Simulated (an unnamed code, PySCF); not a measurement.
# How long does CCSD(T) take for C3H3F3O3?

C3H3F3O3 (SMILES O=C(O)COC(F)(F)F) has 12 atoms, and is taken here as neutral and with spin multiplicity 1. A run at the CCSD(T)/def2-SVP level (141 basis functions) finished in 53 s in the unnamed code, on 4 threads of an Arm Neoverse V1.

Neighbour distances include: C–F 1.32 to 1.35 Å, C–O 1.19 to 1.43 Å, C–C 1.53 Å, O–H 0.97 Å. NMR calculations, run with PySCF 2.14.0 (with in-house routines). Settings: density fitting. Each one ran with 1 thread of an Intel Xeon at 2.6 GHz.
- LDA (3-21G, 87 functions; continuum solvent, dimethylsulfoxide): mean C shielding 94.2 ppm, mean H shielding 26.92 ppm, HOMO–LUMO gap 5.58 eV
- PBE0 (pcSseg-1, 168 functions; also field gradients): mean C shielding 63.7 ppm, mean H shielding 26.46 ppm, HOMO–LUMO gap 8.38 eV

Another geometry was used too. Neighbour distances include: C–F 1.33 to 1.36 Å, C–O 1.21 to 1.42 Å, C–C 1.53 Å, O–H 0.98 Å. Single points, computed with the unnamed code. Each one ran with 4 threads of an Arm Neoverse V1.
- MP2 (def2-TZVPP, 321 functions; 9 frozen orbitals): 9.6 s; energy −640.47252 hartree, correlation energy −1.91483 hartree
- CCSD(T) (def2-SVP, 141 functions; 9 frozen orbitals): 53 s; energy −639.33346 hartree, correlation energy −1.55569 hartree

No ratio is drawn from the two times, since the runs differ in settings.

Another geometry was used too. Neighbour distances include: C–F 1.32 to 1.35 Å, C–O 1.20 to 1.43 Å, C–C 1.53 Å, O–H 0.97 Å. Single point, run with the unnamed code. Settings: def2-SVP (141 functions); no search from other starts. r²SCAN-D4 took 2.0 s on 4 threads of an Arm Neoverse V1. Result: energy −640.56871 hartree.

The CCSD(T)/def2-SVP run was launched with `dft run input.yaml --threads 4 --pin off --max-ram 7830MiB --events-out events.jsonl --progress --plain --runs-dir runs`.

Each time is the wall time of a single run on a shared host, where other jobs can slow it. The unnamed code was a development build of December 2026, and later builds may differ in speed. Unless noted, its times include a search for a lower state from other starts. Results belong to these settings; their convergence is not shown here.
